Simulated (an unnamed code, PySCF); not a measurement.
# Timings for C4H7F3S: CCSD(T) and more

C4H7F3S (SMILES CCSCC(F)(F)F) has 15 atoms, and is taken here as neutral and with spin multiplicity 1. A run at the CCSD(T)/def2-SVP level (151 basis functions) took 59 s in the unnamed code, on 4 threads of an Arm Neoverse V1.

Neighbour distances: C–S 1.82 to 1.83 Å, C–F 1.33 to 1.35 Å, C–C 1.52 Å, C–H 1.09 Å. NMR calculations, computed with PySCF 2.14.0 (with in-house routines). Settings: pcSseg-1 (178 functions); density fitting.

| Method | Mean C shielding (ppm) | Mean H shielding (ppm) | HOMO–LUMO gap (eV) | Notes |
| --- | --- | --- | --- | --- |
| PBE | 126.1 | 29.34 | 5.40 | also field gradients |
| PBE0 | 132.8 | 29.34 | 7.79 | continuum solvent, chloroform |

Another geometry was used too. Neighbour distances: C–S 1.82 to 1.84 Å, C–F 1.35 to 1.36 Å, C–C 1.52 Å, C–H 1.11 Å. Single points, computed with the unnamed code. Hardware for each run: 4 threads of an Arm Neoverse V1.

| Method | Basis | Energy (hartree) | Correlation energy (hartree) | Wall time | Notes |
| --- | --- | --- | --- | --- | --- |
| MP2 | def2-TZVPP (357 functions) | −853.21114 | −1.60226 | 12 s | 12 frozen orbitals |
| CCSD(T) | def2-SVP (151 functions) | −852.26226 | −1.33931 | 59 s | 12 frozen orbitals |

No cost ratio is given, since the runs differ in settings.

Neighbour distances: C–S 1.82 to 1.83 Å, C–F 1.33 to 1.35 Å, C–C 1.52 Å, C–H 1.09 Å. Single point, computed with the unnamed code. Settings: def2-SVP (151 functions); no search from other starts. r²SCAN-D4 took 2.2 s on 4 threads of an Arm Neoverse V1. Result: energy −853.66048 hartree.

The CCSD(T)/def2-SVP run was launched with `dft run input.yaml --threads 4 --pin off --max-ram 7830MiB --events-out events.jsonl --progress --plain --runs-dir runs`.

Each time is the wall time of a single run on a host shared with other jobs, which makes it rough. The unnamed code was a development build of December 2026, and later builds may differ in speed. Unless noted, its times include a search for a lower state from other starts. Results belong to these settings; their convergence is not shown here.
